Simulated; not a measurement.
# C2H8N at 11 levels of theory: results, times and hardware

C2H8N (SMILES C=C.[NH4+]) has 11 atoms, and is taken here with a charge of +1 and with spin multiplicity 1. A run at the CCSD(T)/def2-TZVPPD level (247 basis functions) took 67 s, on 4 threads of an Arm Neoverse V1.

Neighbour distances: C–C 1.33 Å, N–H 1.02 to 1.05 Å, C–H 1.09 Å. No bond of normal length joins NH4 and C2H4, which come within 2.17 Å. Single points, run with an electronic-structure code. Each run used 4 threads of an Arm Neoverse V1.

| Method | Basis | Energy (hartree) | Correlation energy (hartree) | HOMO–LUMO gap (eV) | Wall time | Notes |
| --- | --- | --- | --- | --- | --- | --- |
| BLYP-D4 | def2-TZVPPD (247 functions) | −135.50034 | – | – | 1.6 s |  |
| PBE-D4 | def2-TZVPPD (247 functions) | −135.37456 | – | – | 1.4 s |  |
| B97M-V | def2-TZVPPD (247 functions) | −135.54676 | – | – | 6.0 s |  |
| r²SCAN-D4 | def2-TZVPPD (247 functions) | −135.47223 | – | – | 3.8 s |  |
| HF | STO-3G (23 functions) | −132.95537 | – | – | 0.10 s |  |
| HSE06-D4 | def2-TZVPPD (247 functions) | −135.38467 | – | – | 3.2 s |  |
| PBE0-D4 | def2-TZVPPD (247 functions) | −135.39311 | – | 7.56 | 3.7 s |  |
| ωB97M-V | def2-TZVPPD (247 functions) | −135.47401 | – | – | 7.5 s |  |
| B2PLYP | def2-TZVPPD (247 functions) | −135.43443 | – | – | 5.5 s | 3 frozen orbitals |
| MP2 | def2-QZVPPD (453 functions) | −135.25705 | −0.60555 | – | 19 s | 3 frozen orbitals |
| CCSD(T) | def2-TZVPPD (247 functions) | −135.27650 | −0.63116 | – | 67 s | 3 frozen orbitals |

At the same numerical settings on the same kind of machine, ωB97M-V/def2-TZVPPD took about 5.2 times as long as PBE-D4/def2-TZVPPD, B2PLYP/def2-TZVPPD about 3.8 times and CCSD(T)/def2-TZVPPD about 46 times. No ratio to PBE-D4/def2-TZVPPD is drawn for MP2/def2-QZVPPD, since the runs differ in settings.

The CCSD(T)/def2-TZVPPD run was launched with `dft run in.yaml --threads 4 --pin off --events-out ev --progress --plain --max-ram 9574MiB`.

Times are wall-clock times, each measured once on a host shared with other jobs, which makes it rough. The program was a development build of December 2026, and later builds may differ in speed. Unless noted, its times include a search for a lower state from other starts. The results hold for the settings shown, and need not be converged.
